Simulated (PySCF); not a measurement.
# TaH4: results and run times by method

TaH4 has 5 atoms, and is taken here as neutral and with spin multiplicity 2. A run at the B3LYP level (52 basis functions) finished in 3.1 s in PySCF, on 2 threads of an Arm Neoverse N1, building on an earlier run. Every run below took under ten seconds.

Neighbour distances: Ta–H 1.77 Å. Single points with forces, run with PySCF 2.14.0. Settings: Ta def2-SVP with ECP60, H def2-SVP (52 functions); unrestricted; density fitting; started from an earlier run. Hardware for each run: 2 threads of an Arm Neoverse N1.

| Method | Energy (hartree) | Wall time |
| --- | --- | --- |
| BLYP | −59.24800 | 2.8 s |
| HF | −58.59232 | 0.70 s |
| B3LYP | −59.30464 | 3.1 s |
| TPSSh | −59.27758 | 4.6 s |

No ratio to BLYP is drawn for B3LYP or TPSSh, because of a start from an earlier run.

The B3LYP run was launched with `OMP_NUM_THREADS=2 python run.py`.

Each time is the wall time of a single run on a host shared with other jobs, which makes it rough. The results hold for the settings shown, and need not be converged.
